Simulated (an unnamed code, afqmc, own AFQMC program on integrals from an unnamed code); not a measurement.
# Timings for NHS: PBE, CCSDT(Q) and more

NHS has 3 atoms, and is taken here with a charge of +1 and with spin multiplicity 2. A run at the CCSDT(Q)/cc-pVTZ level (78 basis functions) needed 16 s in the unnamed code, on one NVIDIA H100 GPU and 2 threads of an AMD EPYC 7R13 (Zen 3).

Neighbour distances: N–S 1.55 Å, N–H 1.03 Å. Single points, computed with the unnamed code. Settings: unrestricted.

| Method | Basis | Energy (hartree) | Correlation energy (hartree) | Wall time | Hardware | Notes |
| --- | --- | --- | --- | --- | --- | --- |
| BLYP | def2-QZVPP (157 functions) | −453.19395 | – | 5.0 s | 1 thread, Arm Neoverse V2 |  |
| PBE | def2-QZVPP (157 functions) | −452.96321 | – | 4.5 s | 1 thread, Arm Neoverse V2 |  |
| B97M-V | def2-QZVPP (157 functions) | −453.06787 | – | 18 s | 1 thread, Arm Neoverse V2 |  |
| r²SCAN | def2-QZVPP (157 functions) | −453.12939 | – | 11 s | 1 thread, Arm Neoverse V2 |  |
| HF | def2-QZVPP (157 functions) | −452.24026 | – | 8.5 s | 1 thread, Arm Neoverse V2 |  |
| B3LYP | def2-QZVPP (157 functions) | −453.20474 | – | 3.9 s | 1 thread, Arm Neoverse V2 |  |
| PBE0 | def2-QZVPP (157 functions) | −452.98054 | – | 4.2 s | 1 thread, Arm Neoverse V2 |  |
| ωB97M-V | def2-QZVPP (157 functions) | −453.14445 | – | 14 s | 1 thread, Arm Neoverse V2 |  |
| B2PLYP | def2-QZVPP (157 functions) | −453.02669 | – | 11 s | 1 thread, Arm Neoverse V2 | 6 frozen orbitals |
| MP2 | def2-QZVPP (157 functions) | −452.56703 | −0.32677 | 13 s | 1 thread, Arm Neoverse V2 | 6 frozen orbitals |
| RPA@PBE | cc-pVTZ (78 functions) | −452.76811 | −0.58591 | 3.0 s | 1 thread, AMD EPYC 7R13 (Zen 3) | 6 frozen orbitals |
| CCSD(T) | def2-QZVPP (157 functions) | −452.63535 | −0.39509 | 37 s | 4 threads, Arm Neoverse V2 | 6 frozen orbitals |
| CCSDT(Q) | cc-pVDZ (37 functions) | −452.49812 | −0.30769 | 16 s | 1 thread, Arm Neoverse V2 | 6 frozen orbitals |
| CCSDT(Q) | cc-pVTZ (78 functions) | −452.60666 | −0.37834 | 16 s | 1 × NVIDIA H100 + 2 threads, AMD EPYC 7R13 (Zen 3) | 6 frozen orbitals |

No ratio to PBE/def2-QZVPP is drawn for the higher levels, because of different hardware or settings or searches for a lower state. ⟨S²⟩ of the unrestricted determinant reaches 1.30, against 0.75 for a pure spin state. MP2/def2-QZVPP gives 83 % of the correlation energy of CCSD(T)/def2-QZVPP. The T1 diagnostic reaches 0.098, so coupled cluster is less dependable here than usual.

The geometry is the same as above. Single point, run with afqmc (an in-house AFQMC program). Settings: cc-pVDZ (37 functions); unrestricted; 11 correlated electrons; integrals made beforehand. AFQMC/HF (phaseless, with the HF trial state; statistical error 2.31 millihartree) result: energy −452.49776 hartree.

The CCSDT(Q)/cc-pVTZ run was launched with `dft run in.yaml --threads 2 --pin off --events-out ev --progress --plain --max-ram 24576MiB --backend cuda --devices 0, --max-vram 18GiB`.

Each time is the wall time of a single run on a shared host, where other jobs can slow it. Other jobs may have used the GPU too. The times of the unnamed code are those of a development build of December 2026. Unless noted, its times include a search for a lower state from other starts. Results belong to these settings; their convergence is not shown here.
